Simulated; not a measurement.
# What LDA and CCSD(T) cost for CH4Cl2SeSn

CH4Cl2SeSn (SMILES C[Se][SnH]([Cl])[Cl]) has 9 atoms, and is taken here as neutral and with spin multiplicity 1. A run at the CCSD(T)/def2-TZVPP level (269 basis functions) took 11 s, on one NVIDIA H100 GPU and 2 threads of an AMD EPYC 7R13 (Zen 3).

Neighbour distances include: Sn–Se 2.49 Å, Sn–Cl 2.32 Å, C–Se 1.96 Å, Sn–H 1.70 Å. Single points, run with an electronic-structure code. Settings: core potential.

| Method | Basis | Energy (hartree) | Correlation energy (hartree) | HOMO–LUMO gap (eV) | Dipole (D) | Wall time | Hardware | Notes |
| --- | --- | --- | --- | --- | --- | --- | --- | --- |
| LDA | def2-TZVPP (269 functions) | −3569.81366 | – | 3.14 | – | 2.5 s | 2 threads, AMD EPYC 7R13 (Zen 3) |  |
| revPBE-D4 | def2-TZVPP (269 functions) | −3576.62031 | – | 3.31 | – | 4.1 s | 2 threads, AMD EPYC 7R13 (Zen 3) |  |
| B97M-V | def2-TZVPP (269 functions) | −3576.26173 | – | 3.91 | – | 18 s | 2 threads, AMD EPYC 7R13 (Zen 3) |  |
| r²SCAN-D4 | def2-TZVPP (269 functions) | −3576.92142 | – | 3.72 | 1.83 | 11 s | 2 threads, AMD EPYC 7R13 (Zen 3) | also forces |
| HSE06-D4 | def2-TZVPP (269 functions) | −3576.29584 | – | 4.53 | – | 9.5 s | 2 threads, AMD EPYC 7R13 (Zen 3) |  |
| PBE0-D4 | def2-TZVPP (269 functions) | −3576.31262 | – | 5.29 | – | 9.5 s | 2 threads, AMD EPYC 7R13 (Zen 3) |  |
| r²SCAN0-D4 | def2-TZVPP (269 functions) | −3576.87655 | – | 5.57 | – | 13 s | 2 threads, AMD EPYC 7R13 (Zen 3) |  |
| PBE-QIDH | def2-TZVPP (269 functions) | −3575.61982 | – | – | – | 15 s | 2 threads, AMD EPYC 7R13 (Zen 3) | 24 frozen orbitals |
| MP2 | def2-QZVPP (488 functions) | −3574.34912 | −1.71336 | – | – | 7.5 s | 1 × NVIDIA H100 + 2 threads, AMD EPYC 7R13 (Zen 3) | 24 frozen orbitals |
| RPA@PBE | def2-TZVPP (269 functions) | −3574.25910 | −1.77653 | – | – | 13 s | 2 threads, AMD EPYC 7R13 (Zen 3) | 24 frozen orbitals |
| CCSD(T) | def2-TZVPP (269 functions) | −3573.79018 | −1.23185 | – | – | 11 s | 1 × NVIDIA H100 + 2 threads, AMD EPYC 7R13 (Zen 3) | 24 frozen orbitals |

At the same numerical settings on the same kind of machine, PBE0-D4/def2-TZVPP took about 3.8 times as long as LDA/def2-TZVPP, PBE-QIDH/def2-TZVPP about 5.8 times and RPA@PBE/def2-TZVPP about 5.2 times. No ratio to LDA/def2-TZVPP is drawn for r²SCAN-D4/def2-TZVPP, MP2/def2-QZVPP or CCSD(T)/def2-TZVPP, since the runs differ in hardware or settings.

The CCSD(T)/def2-TZVPP run was launched with `dft run in.yaml --threads 2 --pin off --events-out ev --progress --plain --max-ram 32768MiB --backend cuda --devices 0, --max-vram 18GiB`.

Times are wall-clock times, each measured once on a shared host, where other jobs can slow it. Other jobs may have used the GPU too. The program was a development build of December 2026, and later builds may differ in speed. Unless noted, its times include a search for a lower state from other starts. The results hold for the settings shown, and need not be converged.
